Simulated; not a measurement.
# Timings for C6H4N2Se: r²SCAN, CCSD(T) and more

C6H4N2Se (SMILES N#CC1=CC(C#N)[Se]C1) has 13 atoms, and is taken here as neutral and with spin multiplicity 1. A run at the CCSD(T)/def2-SVP level (164 basis functions) finished in 37 s, on 2 threads of an Intel Xeon 6975P-C (Granite Rapids). Every run below took under a minute.

Neighbour distances: C–Se 1.95 to 1.98 Å, C–N 1.16 Å, C–C 1.34 to 1.50 Å, C–H 1.09 to 1.10 Å. Single points, run with an electronic-structure code. Each run used 2 threads of an Intel Xeon 6975P-C (Granite Rapids).

| Method | Basis | Energy (hartree) | Correlation energy (hartree) | Wall time | Notes |
| --- | --- | --- | --- | --- | --- |
| MP2 | def2-TZVPP (352 functions) | −2739.93544 | −1.57761 | 17 s | 17 frozen orbitals |
| CCSD(T) | def2-SVP (164 functions) | −2739.07734 | −1.40320 | 37 s | 17 frozen orbitals |

No cost ratio is given, since the runs differ in settings.

Another geometry was used too. Neighbour distances: C–Se 1.98 to 2.01 Å, C–N 1.14 to 1.15 Å, C–C 1.33 to 1.50 Å, C–H 1.08 to 1.10 Å. Single point, run with an electronic-structure code. Settings: def2-SVP (164 functions); no search from other starts. r²SCAN-D4 took 2.5 s on 2 threads of an Intel Xeon 6975P-C (Granite Rapids). Result: energy −2741.29013 hartree, HOMO–LUMO gap 3.28 eV.

The CCSD(T)/def2-SVP run was launched with `dft run input.yaml --threads 2 --pin off --max-ram 5220MiB --events-out events.jsonl --progress --plain --runs-dir runs`.

Each time is the wall time of a single run on a host shared with other jobs, which makes it rough. The program was a development build of December 2026, and later builds may differ in speed. Unless noted, its times include a search for a lower state from other starts. Results belong to these settings; their convergence is not shown here.
